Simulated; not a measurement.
How long does PBE0 take for MgAlSiH5O?

MgAlSiH5O (SMILES [MgH][O][AlH][SiH3]) has 9 atoms, and is taken here as neutral and with spin multiplicity 3, which need not be its ground state. A run at the PBE0/def2-TZVPD level (206 basis functions) needed 11 s, on 2 threads of an Arm Neoverse V2. Every run below took under a minute.

Neighbour distances include: Al–Si 2.46 Å, Al–O 1.69 Å, Mg–O 1.81 Å, Si–H 1.50 Å. Single point, computed with an electronic-structure code. Settings: def2-TZVPD (206 functions); unrestricted. PBE0 took 11 s on 2 threads of an Arm Neoverse V2. Result: energy −809.77676 hartree.

Neighbour distances include: Al–Si 2.46 Å, Al–O 1.69 Å, Mg–O 1.81 Å, Si–H 1.50 Å. Single point, run with an electronic-structure code. Settings: def2-SVP (93 functions); unrestricted; no search from other starts. r²SCAN-D4 took 3.9 s on 2 threads of an Arm Neoverse V2. Result: energy −809.74153 hartree.

The PBE0/def2-TZVPD run was launched with:
    dft run input.yaml --threads 2 --pin off --max-ram 4350MiB --events-out events.jsonl --progress --plain --runs-dir runs

Times are wall-clock times, each measured once on a shared host, where other jobs can slow it. The times of the program are those of a development build of December 2026. Unless noted, its times include a search for a lower state from other starts. The results hold for the settings shown, and need not be converged.
